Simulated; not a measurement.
# The cost of calculations on C6H4NOP

C6H4NOP (SMILES N#Cc1cccpc1O) has 13 atoms, and is taken here as neutral and with spin multiplicity 1. A run at the r²SCAN-D4/def2-SVP level (150 basis functions) needed 6.9 s, on 2 threads of an Intel Xeon at 2.5 GHz (Skylake/Cascade Lake). Every run below took under ten seconds.

Neighbour distances include: C–P 1.73 to 1.75 Å, C–O 1.35 Å, C–N 1.15 Å, C–C 1.38 to 1.41 Å. Single points, run with an electronic-structure code. Each run used 2 threads of an Intel Xeon at 2.5 GHz (Skylake/Cascade Lake).
- r²SCAN-D4 (def2-SVP, 150 functions; no search from other starts): 6.9 s; energy −701.74642 hartree, HOMO–LUMO gap 3.52 eV
- HF (STO-3G, 53 functions): 1.3 s; energy −691.19797 hartree

No ratio is drawn from the two times, since the runs differ in settings.

The r²SCAN-D4/def2-SVP run was launched with `dft run input.yaml --threads 2 --pin off --max-ram 5220MiB --events-out events.jsonl --progress --plain --runs-dir runs`.

Times are wall-clock times, each measured once on a host shared with other jobs, which makes it rough. The program was a development build of December 2026, and later builds may differ in speed. Unless noted, its times include a search for a lower state from other starts. The results hold for the settings shown, and need not be converged.
